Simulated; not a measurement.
# How long does r²SCAN take for C4O4Ru?

C4O4Ru has 9 atoms, and is taken here as neutral and with spin multiplicity 1. A run at the r²SCAN-D4/def2-SVP level (143 basis functions) took 4.5 s, on 2 threads of an Arm Neoverse V1. Every run below took under ten seconds.

Neighbour distances: Ru–O 1.56 Å, Ru–C 1.91 to 1.99 Å, C–O 1.15 to 1.17 Å, C–C 1.31 to 1.65 Å. Single points, run with an electronic-structure code. Each run used 2 threads of an Arm Neoverse V1.

| Method | Basis | Energy (hartree) | HOMO–LUMO gap (eV) | Wall time | Notes |
| --- | --- | --- | --- | --- | --- |
| r²SCAN-D4 | def2-SVP (143 functions) | −547.60693 | 0.85 | 4.5 s | no search from other starts; core potential |
| HF | STO-3G (67 functions) | −4842.52509 | – | 2.9 s |  |

No ratio is drawn from the two times, since the runs differ in settings.

The r²SCAN-D4/def2-SVP run was launched with `dft run input.yaml --threads 2 --pin off --max-ram 6090MiB --events-out events.jsonl --progress --plain --runs-dir runs`.

Each time is the wall time of a single run on a host shared with other jobs, which makes it rough. The program was a development build of December 2026, and later builds may differ in speed. Unless noted, its times include a search for a lower state from other starts. Results belong to these settings; their convergence is not shown here.
